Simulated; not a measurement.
# Timings for LiAlSi2H3: HF and r²SCAN

LiAlSi2H3 has 7 atoms, and is taken here with a charge of −1 and with spin multiplicity 1. A run at the r²SCAN-D4/def2-SVPD level (108 basis functions) took 2.3 s, on 2 threads of an Arm Neoverse V1.

Neighbour distances: Si–Si 2.21 Å, Al–Si 2.36 to 2.53 Å, Li–Si 2.46 Å, Al–H 1.59 Å. No bond of normal length joins LiAlSi2H, H and H, which come within 2.16 Å. Single points, run with an electronic-structure code. Hardware for each run: 2 threads of an Arm Neoverse V1.

| Method | Basis | Energy (hartree) | Wall time | Notes |
| --- | --- | --- | --- | --- |
| r²SCAN-D4 | def2-SVPD (108 functions) | −830.33101 | 2.3 s | no search from other starts |
| HF | STO-3G (35 functions) | −818.91172 | 0.24 s |  |

No ratio is drawn from the two times, since the runs differ in settings.

The r²SCAN-D4/def2-SVPD run was launched with `dft run input.yaml --threads 2 --pin off --max-ram 4350MiB --events-out events.jsonl --progress --plain --runs-dir runs`.

Each time is the wall time of a single run on a shared host, where other jobs can slow it. The times of the program are those of a development build of December 2026. Unless noted, its times include a search for a lower state from other starts. The results hold for the settings shown, and need not be converged.
